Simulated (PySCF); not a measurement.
# C5H5ClF2Si: results and run times by method

C5H5ClF2Si (SMILES FC(F)C1=C(Cl)C=C[SiH2]1) has 14 atoms, and is taken here as neutral and with spin multiplicity 1. A run at the PBE0/def2-SVP level (159 basis functions) took 24 s in PySCF, on 1 thread of an AMD EPYC. Every run below took under five minutes.

Neighbour distances include: C–Cl 1.72 Å, Si–C 1.89 to 1.90 Å, C–F 1.36 Å, C–C 1.34 to 1.48 Å. NMR calculation with field gradients and fields on a grid, computed with PySCF 2.14.0 (with in-house routines). Settings: pcSseg-1 (192 functions); density fitting; continuum solvent, tetrahydrofuran. WP04 took 76 s on 1 thread of an AMD EPYC. Result: mean C shielding 31.8 ppm, mean H shielding 26.20 ppm, HOMO–LUMO gap 4.22 eV.

The geometry is the same as above. Single point, computed with PySCF 2.14.0 (with in-house routines). Settings: def2-SVP (159 functions); density fitting; continuum solvent, tetrahydrofuran. PBE0 took 24 s on 1 thread of an AMD EPYC. Result: energy −1141.66585 hartree, HOMO–LUMO gap 5.17 eV, dipole 3.03 D.

Each time is the wall time of a single run on a shared host, where other jobs can slow it. Results belong to these settings; their convergence is not shown here.
